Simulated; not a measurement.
# Zn7O6 at 7 levels of theory: results, times and hardware

Zn7O6 has 13 atoms, and is taken here as neutral and with spin multiplicity 1. A run at the RPA@PBE/def2-SVP level (301 basis functions) took 28 s, on 4 threads of an Arm Neoverse V1, building on an earlier run. Every run below took under a minute.

Neighbour distances: Zn–Zn 2.98 to 3.00 Å, Zn–O 1.78 to 2.07 Å. Single points, computed with an electronic-structure code. Settings: no search from other starts. Each one ran with 4 threads of an Arm Neoverse V1.

| Method | Basis | Energy (hartree) | Correlation energy (hartree) | HOMO–LUMO gap (eV) | Dipole (D) | Wall time | Notes |
| --- | --- | --- | --- | --- | --- | --- | --- |
| PBE-D4 | def2-SVP (301 functions) | −12902.82808 | – | 1.42 | 0.88 | 12 s | started from an earlier run; also forces |
| r²SCAN-D4 | def2-SVP (301 functions) | −12904.88039 | – | 1.56 | – | 24 s | started from an earlier run |
| HF | 6-31G (243 functions) | −12891.71437 | – | 5.08 | – | 15 s |  |
| B3LYP-D4 | 6-31G (243 functions) | −12905.34997 | – | 2.12 | – | 23 s |  |
| PBE0-D4 | def2-SVP (301 functions) | −12902.96264 | – | 2.55 | – | 30 s | started from an earlier run |
| MP2 | def2-SVP (301 functions) | −12895.11785 | −3.26475 | – | – | 34 s | 69 frozen orbitals; started from an earlier run |
| RPA@PBE | def2-SVP (301 functions) | −12895.89185 | −4.27905 | – | – | 28 s | 69 frozen orbitals; started from an earlier run |

With matching settings and hardware, B3LYP-D4/6-31G took about 1.6 times as long as HF/6-31G. No ratio to HF/6-31G is drawn for PBE0-D4/def2-SVP, MP2/def2-SVP or RPA@PBE/def2-SVP, since the runs differ in settings.

The RPA@PBE/def2-SVP run was launched with `dft run in.yaml --threads 4 --pin off --events-out ev --progress --plain --max-ram 6963MiB`.

Each time is the wall time of a single run on a host shared with other jobs, which makes it rough. The program was a development build of December 2026, and later builds may differ in speed. The results hold for the settings shown, and need not be converged.
